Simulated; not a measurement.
# Timings for C4H10AlB: r²SCAN and PBE0

C4H10AlB has 16 atoms, and is taken here as neutral and with spin multiplicity 3, which need not be its ground state. A run at the PBE0/def2-SVPD level (204 basis functions) took 7.5 s, on 4 threads of an Arm Neoverse V1. Every run below took under ten seconds.

Neighbour distances include: Al–C 1.97 to 2.27 Å, Al–B 2.16 Å, C–C 1.53 to 1.54 Å, B–C 1.48 Å. Single point, run with an electronic-structure code. Settings: def2-SVPD (204 functions); unrestricted. PBE0 took 7.5 s on 4 threads of an Arm Neoverse V1. Result: energy −425.03678 hartree.

Another geometry was used too. Neighbour distances include: Al–C 2.00 to 2.07 Å, Al–B 2.35 Å, C–C 1.53 to 1.55 Å, B–C 1.51 Å. Single point, run with an electronic-structure code. Settings: def2-SVP (138 functions); unrestricted; no search from other starts. r²SCAN-D4 took 4.5 s on 4 threads of an Arm Neoverse V1. Result: energy −425.23954 hartree.

The PBE0/def2-SVPD run was launched with `dft run input.yaml --threads 4 --pin off --max-ram 7830MiB --events-out events.jsonl --progress --plain --runs-dir runs`.

Each time is the wall time of a single run on a host shared with other jobs, which makes it rough. The times of the program are those of a development build of December 2026. Unless noted, its times include a search for a lower state from other starts. The results hold for the settings shown, and need not be converged.
